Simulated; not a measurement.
# C2H9FOSi2 at 3 levels of theory: results, times and hardware

C2H9FOSi2 (SMILES C[SiH](C)O[SiH2]F) has 15 atoms, and is taken here as neutral and with spin multiplicity 1. A run at the CCSD(T)/def2-SVP level (137 basis functions) finished in 19 s, on 4 threads of an Arm Neoverse V1.

Neighbour distances include: Si–F 1.63 Å, Si–O 1.64 to 1.68 Å, Si–C 1.88 Å, Si–H 1.48 to 1.49 Å. Single points, computed with an electronic-structure code. Each one ran with 4 threads of an Arm Neoverse V1.

| Method | Basis | Energy (hartree) | Correlation energy (hartree) | Wall time | Notes |
| --- | --- | --- | --- | --- | --- |
| MP2 | def2-TZVPP (334 functions) | −834.56204 | −1.08502 | 7.5 s | 14 frozen orbitals |
| CCSD(T) | def2-SVP (137 functions) | −833.88179 | −0.93619 | 19 s | 14 frozen orbitals |

No cost ratio is given, since the runs differ in settings.

Another geometry was used too. Neighbour distances include: Si–F 1.61 Å, Si–O 1.60 to 1.64 Å, Si–C 1.90 Å, Si–H 1.45 to 1.47 Å. Single point, run with an electronic-structure code. Settings: def2-SVP (137 functions); no search from other starts. r²SCAN-D4 took 1.9 s on 4 threads of an Arm Neoverse V1. Result: energy −835.28277 hartree.

The CCSD(T)/def2-SVP run was launched with `dft run input.yaml --threads 4 --pin off --max-ram 7830MiB --events-out events.jsonl --progress --plain --runs-dir runs`.

Each time is the wall time of a single run on a shared host, where other jobs can slow it. The program was a development build of December 2026, and later builds may differ in speed. Unless noted, its times include a search for a lower state from other starts. Results belong to these settings; their convergence is not shown here.
